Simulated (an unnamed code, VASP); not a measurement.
# How long does r²SCAN take for V16Ga6As6?

The system is an interface cell of composition V16Ga6As6. A relaxation of the atoms at the r²SCAN+rVV10 level (28 atoms, 7×5×1 k mesh) needed 4.6 min in the unnamed code, on one NVIDIA H100 GPU and 2 threads of an AMD EPYC 7R13 (Zen 3).

Starting cell: 28 atoms, edges of 3.992, 5.645 and 31.303 Å, angles of 90°. Relaxation of the atoms, run with the unnamed code. Settings: plane waves to 500 eV with PAW (an earlier set); a 7×5×1 k mesh; no spin polarisation. r²SCAN+rVV10 took 4.6 min on one NVIDIA H100 GPU and 2 threads of an AMD EPYC 7R13 (Zen 3). Result: no gap.

Another structure of this composition: 28 atoms, edges of 4.014, 5.676 and 31.301 Å, angles of 90°. Single point with forces and stress, run with VASP 6.6.1. Settings: plane waves to 400 eV with PAW (As, Ga_d, V_sv); a 5×4×1 k mesh; no spin polarisation; PBE-D3(BJ). Result: no gap, largest force 0.035 eV/Å.

Each time is the wall time of a single run on a shared host, where other jobs can slow it. Other jobs may have used the GPU too. The unnamed code was a development build of December 2026, and later builds may differ in speed. The results hold for the settings shown, and need not be converged.
